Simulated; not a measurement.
# MgLuZn2 at 2 levels of theory: results, times and hardware

The system is a crystal of composition MgLuZn2. A relaxation of cell and atoms at the r²SCAN level (4 atoms, 12×12×12 k mesh) needed 91 s, on 1 thread of an Arm Neoverse V1. Every run below took under five minutes.

Starting cell: 4 atoms, space group Fm-3m, edges of 4.717 Å, angles of 60°, 18.55 Å³ per atom. Relaxations of cell and atoms, computed with an electronic-structure code. Settings: a 12×12×12 k mesh; no spin polarisation.

| Method | Basis | Relaxed volume (Å³/atom) | Gap (eV) | Wall time | Hardware |
| --- | --- | --- | --- | --- | --- |
| PBE | PAW, 420 eV | 19.17 | none | 53 s | 1 thread, Intel Xeon Platinum 8488C (Sapphire Rapids) |
| r²SCAN | PAW, 500 eV | 18.60 | none | 91 s | 1 thread, Arm Neoverse V1 |

No ratio is drawn from the two times, since the runs differ in hardware and settings.

The r²SCAN run was launched with `dft run input.yaml --threads 1 --pin off --max-ram 2560MiB --backend cpu --events-out ev --progress --plain --runs-dir out`.

Each time is the wall time of a single run on a host shared with other jobs, which makes it rough. The program was a development build of December 2026, and later builds may differ in speed. Results belong to these settings; their convergence is not shown here.
